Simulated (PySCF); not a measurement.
C8H6O, SMILES `c1ccc2occc2c1`.

Computed with PySCF, HF/6-31G*, geometry: GFN2-xTB.

Input

```python
import numpy as np
from pyscf import gto, scf, dft
from pyscf.scf import atom_ks, atom_hf
from scipy.linalg import block_diag

def solve(mol, dm0=None, hcore=None):
    mf = scf.UHF(mol) if mol.spin else scf.RHF(mol)
    mf = mf.density_fit(auxbasis='def2-universal-jkfit')
    mf.conv_tol, mf.max_cycle = 1e-8, 80
    if hcore is not None:
        mf.get_hcore = lambda *args: hcore
    mf.kernel(dm0)
    if not mf.converged:
        mf = mf.newton().run(mf.mo_coeff, mf.mo_occ, max_cycle=30)
    assert mf.converged, 'SCF not converged'
    return mf

mol = gto.M(atom='''
C      2.12463     0.68666     0.00000
C      2.09783    -0.70955     0.00000
C      0.90775    -1.40864     0.00000
C     -0.26089    -0.66288     0.00000
O     -1.53488    -1.12064     0.00000
C     -2.33273    -0.02695     0.00000
C     -1.62933     1.12847     0.00000
C     -0.25158     0.74711     0.00000
C      0.96367     1.42816     0.00000
H      3.07986     1.19057     0.00000
H      3.03048    -1.25322     0.00000
H      0.87878    -2.48652     0.00000
H     -3.39004    -0.21090     0.00000
H     -2.02406     2.12373     0.00000
H      0.98779     2.50721     0.00000
''', basis='6-31g*', charge=0, spin=0, verbose=4)
mf = solve(mol)
mf.analyze()
# spherically averaged free atoms, for the promolecule
atm = scf.atom_hf.get_atm_nrhf(mol)
pro = block_diag(*[(atm[a[0]][2] * atm[a[0]][3]) @ atm[a[0]][2].T for a in mol._atom])
np.savez('result.npz', e=mf.e_tot, c=mf.mo_coeff, occ=mf.mo_occ, eps=mf.mo_energy, pro=pro, dip=mf.dip_moment(verbose=0), s2=mf.spin_square()[0])
```

Run with:

```sh
OMP_NUM_THREADS=1 python input.py
```

3.5 s on 1 thread of Intel(R) Xeon(R) Processor @ 2.30GHz (shared host), peak memory 0.25 GiB

[The picture that belongs here is missing.]

Three fields in the molecular plane.

### The panels show, in some order, the electron density, average local ionisation energy and localised orbital locator (LOL). Which is which?

(a) is the electron density: it is positive everywhere and peaks at the nuclei. (b) is the localised orbital locator (LOL): it runs from 0 to 1, peaks in bonds and lone pairs and fades smoothly outside. (c) is the average local ionisation energy: it is given in eV, high near the nuclei and lowest where loosely bound electrons reach out.
